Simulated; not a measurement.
# How long does CCSD(T) take for GaSiH4OF3?

GaSiH4OF3 has 10 atoms, and is taken here as neutral and with spin multiplicity 1. A run at the CCSD(T)/def2-SVP level (126 basis functions) took 37 s, on 2 threads of an Arm Neoverse V2. Every run below took under a minute.

Neighbour distances include: Ga–F 1.92 Å, Ga–O 2.00 Å, Si–F 1.61 to 1.91 Å, Si–O 1.75 Å. Single points, computed with an electronic-structure code. Each one ran with 2 threads of an Arm Neoverse V2.

| Method | Basis | Energy (hartree) | Correlation energy (hartree) | HOMO–LUMO gap (eV) | Dipole (D) | Wall time | Notes |
| --- | --- | --- | --- | --- | --- | --- | --- |
| PBE0 | def2-SVPD (186 functions) | −2590.39049 | – | 8.17 | 3.49 | 10 s | also forces |
| MP2 | def2-TZVPP (270 functions) | −2589.47787 | −1.35704 | – | – | 11 s | 18 frozen orbitals |
| CCSD(T) | def2-SVP (126 functions) | −2588.38564 | −1.10372 | – | – | 37 s | 18 frozen orbitals |

No ratio to PBE0/def2-SVPD is drawn for MP2/def2-TZVPP or CCSD(T)/def2-SVP, since the runs differ in settings.

The CCSD(T)/def2-SVP run was launched with `dft run input.yaml --threads 2 --pin off --max-ram 6090MiB --events-out events.jsonl --progress --plain --runs-dir runs`.

Times are wall-clock times, each measured once on a shared host, where other jobs can slow it. The times of the program are those of a development build of December 2026. Unless noted, its times include a search for a lower state from other starts. Results belong to these settings; their convergence is not shown here.
